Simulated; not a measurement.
# Timings for SnSiH5Cl: r²SCAN and PBE0

SnSiH5Cl (SMILES [SiH3][SnH2][Cl]) has 8 atoms, and is taken here as neutral and with spin multiplicity 3, which need not be its ground state. A run at the PBE0/def2-TZVPD level (190 basis functions) took 15 s, on 2 threads of an Arm Neoverse V2. Every run below took under a minute.

Neighbour distances: Sn–Cl 2.37 Å, Sn–Si 2.57 Å, Sn–H 1.71 Å, Si–H 1.49 Å. Single point, run with an electronic-structure code. Settings: def2-TZVPD (190 functions); unrestricted; core potential. PBE0 took 15 s on 2 threads of an Arm Neoverse V2. Result: energy −966.59420 hartree.

Another geometry was used too. Neighbour distances: Sn–Cl 2.33 Å, Sn–Si 2.55 Å, Sn–H 1.73 Å, Si–H 1.46 Å. Single point, run with an electronic-structure code. Settings: def2-SVP (87 functions); unrestricted; no search from other starts; core potential. r²SCAN-D4 took 3.6 s on 2 threads of an Arm Neoverse V2. Result: energy −966.60615 hartree.

The PBE0/def2-TZVPD run was launched with `dft run input.yaml --threads 2 --pin off --max-ram 4350MiB --events-out events.jsonl --progress --plain --runs-dir runs`.

Times are wall-clock times, each measured once on a shared host, where other jobs can slow it. The times of the program are those of a development build of December 2026. Unless noted, its times include a search for a lower state from other starts. The results hold for the settings shown, and need not be converged.
